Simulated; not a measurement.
# W17Se35Br at 3 levels of theory: results, times and hardware

The system is a supercell of composition W17Se35Br with a charge of −3 per cell. A run at the HSE06 level (53 atoms, 1×1×1 shifted k mesh) needed 32 s, on one NVIDIA H100 GPU and 2 threads of an AMD EPYC 7R13 (Zen 3), building on an earlier run. Every run below took under a minute.

Cell: 53 atoms, edges of 9.750, 9.750 and 12.826 Å, angles of 90°, 90° and 120°, 19.92 Å³ per atom. Single points with forces, run with an electronic-structure code. Settings: a 1×1×1 shifted k mesh; no spin polarisation. Each run used one NVIDIA H100 GPU and 2 threads of an AMD EPYC 7R13 (Zen 3).
- PBE (plane waves to 550 eV with PAW (an earlier set)): 3.9 s; gap 0.21 eV, largest force 0.014 eV/Å
- r²SCAN (plane waves to 500 eV with PAW (an earlier set)): 3.8 s; gap 0.27 eV, largest force 0.433 eV/Å
- HSE06 (plane waves to 420 eV with PAW (an earlier set); started from an earlier run; also populations and analysis of states): 32 s; largest force 0.623 eV/Å

No ratio to PBE is drawn for r²SCAN or HSE06, since the runs differ in settings. At one k point in this cell, the results of HSE06 may be off.

Times are wall-clock times, each measured once on a host shared with other jobs, which makes it rough. Other jobs may have used the GPU too. The times of the program are those of a development build of December 2026. Gaps lie between the cell's highest filled and lowest empty level on the k mesh. The 1×1×1 mesh is coarse, and a denser one would cost more. The results hold for the settings shown, and need not be converged.
